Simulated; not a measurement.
Timings for InGa26As27: r²SCAN and HSE06

The system is a supercell of composition InGa26As27 with a charge of +1 per cell. A run at the HSE06 level (54 atoms, 1×1×1 shifted k mesh) finished in 2.4 min, on one NVIDIA H100 GPU and 2 threads of an AMD EPYC 7R13 (Zen 3), building on an earlier run.

Cell: 54 atoms, edges of 12.017 Å, angles of 60°, 22.72 Å³ per atom. Single points with forces, computed with an electronic-structure code. Settings: spin-polarised; total moment held. Each one ran with one NVIDIA H100 GPU and 2 threads of an AMD EPYC 7R13 (Zen 3).

Method  Basis                         k mesh         Gap (eV)  Largest force (eV/Å)  Net moment (μB)  Wall time  Notes
r²SCAN  PAW (an earlier set), 500 eV  2×2×2 shifted  none      0.041                 1.00             14 s
HSE06   PAW (an earlier set), 420 eV  1×1×1 shifted  –         0.145                 –                2.4 min    started from an earlier run; also populations, field gradients and analysis of states

No cost ratio is given, since the runs differ in settings. At one k point in this cell, the results of HSE06 may be off.

Times are wall-clock times, each measured once on a shared host, where other jobs can slow it. Other jobs may have used the GPU too. The times of the program are those of a development build of December 2026. With spin, its times can include a search for a lower state. The results hold for the settings shown, and need not be converged.
